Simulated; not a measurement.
How long does CCSD(T) take for CH4ClSn?

CH4ClSn has 7 atoms, and is taken here with a charge of +1 and with spin multiplicity 1. A run at the CCSD(T)/def2-TZVPP level (179 basis functions) needed 76 s, on 2 threads of an Arm Neoverse V2. Every run below took under five minutes.

Neighbour distances: Sn–C 2.05 Å, C–Cl 1.58 Å, Sn–H 1.69 Å, H–H 0.75 Å. No bond of normal length joins CH2ClSn and H2, which come within 3.05 Å. Single points, computed with an electronic-structure code. Settings: def2-TZVPP (179 functions); core potential. Hardware for each run: 2 threads of an Arm Neoverse V2.

Method     Energy (hartree)  Correlation energy (hartree)  HOMO–LUMO gap (eV)  Wall time  Notes
PBE-D4     −714.33492        –                             –                   2.4 s
r²SCAN-D4  −714.59664        –                             –                   5.5 s
B3LYP-D4   −714.67368        –                             –                   2.8 s
PBE0-D4    −714.37297        –                             2.68                3.0 s
ωB97M-V    −714.46555        –                             –                   10 s
CCSD(T)    −713.35461        −0.73874                      –                   76 s       10 frozen orbitals

On like hardware and at like settings, r²SCAN-D4 took about 2.3 times as long as PBE-D4, ωB97M-V about 4.2 times and CCSD(T) about 32 times.

The CCSD(T) run was launched with:
    dft run in.yaml --threads 2 --pin off --events-out ev --progress --plain --max-ram 4352MiB

Each time is the wall time of a single run on a shared host, where other jobs can slow it. The times of the program are those of a development build of December 2026. Unless noted, its times include a search for a lower state from other starts. The results hold for the settings shown, and need not be converged.
